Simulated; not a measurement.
The cost of calculations on GaAl3As4

The system is a periodic cell of composition GaAl3As4. A relaxation of cell and atoms at the r²SCAN level (16 atoms, 4×4×4 k mesh) took 2.9 min, on 8 threads of an Intel Xeon Platinum 8488C (Sapphire Rapids). Every run below took under five minutes.

Starting cell: 16 atoms, space group P1, edges of 6.931, 6.931 and 8.003 Å, angles of 90°, 106.8° and 99.6°, 22.65 Å³ per atom. Relaxations of cell and atoms, computed with an electronic-structure code. Settings: a 4×4×4 k mesh; no spin polarisation. Each run used 8 threads of an Intel Xeon Platinum 8488C (Sapphire Rapids).

Method  Basis                         Relaxed volume (Å³/atom)  Gap (eV)  Wall time  Notes
LDA     PAW (an earlier set), 420 eV  22.22                     1.32      54 s       also fields on a grid
PBE     PAW (an earlier set), 420 eV  23.55                     1.35      65 s       also fields on a grid
r²SCAN  PAW (an earlier set), 500 eV  22.84                     1.80      2.9 min

No ratio to PBE is drawn for r²SCAN, since the runs differ in settings.

The r²SCAN run was launched with:
    dft run input.yaml --threads 8 --pin off --max-ram 22528MiB --backend cpu --events-out ev --progress --plain --runs-dir out

Each time is the wall time of a single run on a shared host, where other jobs can slow it. The times of the program are those of a development build of December 2026. Gaps are read on the k mesh, which can miss the band edges. The results hold for the settings shown, and need not be converged.
